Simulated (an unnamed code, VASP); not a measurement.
# CsPSe3: results and run times by method

The system is a crystal of composition CsPSe3. A relaxation of cell and atoms at the r²SCAN+rVV10 level (10 atoms, 4×4×4 k mesh) finished in 2.1 min in the unnamed code, on 4 threads of an Arm Neoverse V1.

Starting cell: 10 atoms, space group R-3, edges of 9.131 Å, angles of 40.2°, 28.55 Å³ per atom. Relaxation of cell and atoms, computed with the unnamed code. Further output: fields on a grid. Settings: plane waves to 500 eV with PAW; a 4×4×4 k mesh; no spin polarisation. r²SCAN+rVV10 took 2.1 min on 4 threads of an Arm Neoverse V1. Result: relaxed volume 28.90 Å³/atom, gap 0.39 eV.

The cell is the same as at the start above. Single point with forces, stress and fields on a grid, run with VASP 6.6.1. Settings: plane waves to 500 eV with PAW (Cs_sv, P, Se); a 4×4×4 k mesh; no spin polarisation; PBEsol with 1 MPI rank on an Intel Xeon. Result: gap 0.11 eV, pressure 0.2 GPa, largest force 0.017 eV/Å.

The r²SCAN+rVV10 run was launched with `dft run input.yaml --threads 4 --pin off --max-ram 4608MiB --backend cpu --events-out ev --progress --plain --runs-dir out`.

Each time is the wall time of a single run on a shared host, where other jobs can slow it. The unnamed code was a development build of December 2026, and later builds may differ in speed. Gaps are read on the k mesh, which can miss the band edges. Results belong to these settings; their convergence is not shown here.
